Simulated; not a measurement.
# What PBE and PBE0 cost for C8H20NbO4

C8H20NbO4 has 33 atoms, and is taken here with a charge of +1 and with spin multiplicity 3, which need not be its ground state. A run at the PBE0-D4/def2-TZVP level (532 basis functions) needed 11 s, on one NVIDIA H100 GPU and 2 threads of an AMD EPYC 7R13 (Zen 3). Every run below took under a minute.

Neighbour distances: Nb–O 1.90 to 1.91 Å, C–O 1.40 Å, C–C 1.52 Å, C–H 1.10 to 1.11 Å. Single points, computed with an electronic-structure code. Settings: def2-TZVP (532 functions); unrestricted; no search from other starts; density fitting; core potential. Each one ran with one NVIDIA H100 GPU and 2 threads of an AMD EPYC 7R13 (Zen 3).
- PBE-D4 (started from an earlier run): 4.8 s; energy −674.17118 hartree
- B97M-V (started from an earlier run): 10 s; energy −674.79359 hartree
- PBE0-D4: 11 s; energy −674.14772 hartree

No ratio to PBE-D4 is drawn for B97M-V or PBE0-D4, because of different settings or a start from an earlier run.

The PBE0-D4 run was launched with `dft run in.yaml --threads 2 --pin off --events-out ev --progress --plain --max-ram 32768MiB --backend cuda --devices 0, --max-vram 18GiB`.

Times are wall-clock times, each measured once on a shared host, where other jobs can slow it. Other jobs may have used the GPU too. The times of the program are those of a development build of December 2026. The results hold for the settings shown, and need not be converged.
